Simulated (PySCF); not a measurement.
# CH2AlCl at 4 levels of theory: results, times and hardware

CH2AlCl (SMILES [CH2+][Al][Cl]) has 5 atoms, and is taken here with a charge of +1 and with spin multiplicity 2. A run at the B3LYP-D3(BJ)/def2-TZVP level (117 basis functions) took 3.2 s in PySCF, on 1 thread of an Arm Neoverse V2.

Neighbour distances: Al–Cl 2.02 Å, Al–C 1.87 Å, C–H 1.10 Å. Single points, run with PySCF 2.14.0 (with in-house routines). Settings: unrestricted; density fitting. Each one ran with 1 thread of an Arm Neoverse V2.

| Method | Basis | Energy (hartree) | Wall time |
| --- | --- | --- | --- |
| OPBE | def2-TZVP (117 functions) | −741.60117 | 4.6 s |
| HF | def2-TZVP (117 functions) | −740.24328 | 1.4 s |
| B3LYP-D3(BJ) | def2-TZVP (117 functions) | −741.72857 | 3.2 s |
| PBE0-D3(BJ) | aug-cc-pVDZ (95 functions) | −741.34185 | 2.6 s |

At the same numerical settings on the same kind of machine, B3LYP-D3(BJ)/def2-TZVP took about 0.70 times as long as OPBE/def2-TZVP. A ratio under one can come from fewer iterations or a quieter host. No ratio to OPBE/def2-TZVP is drawn for PBE0-D3(BJ)/aug-cc-pVDZ, since the runs differ in settings.

Each time is the wall time of a single run on a host shared with other jobs, which makes it rough. Results belong to these settings; their convergence is not shown here.
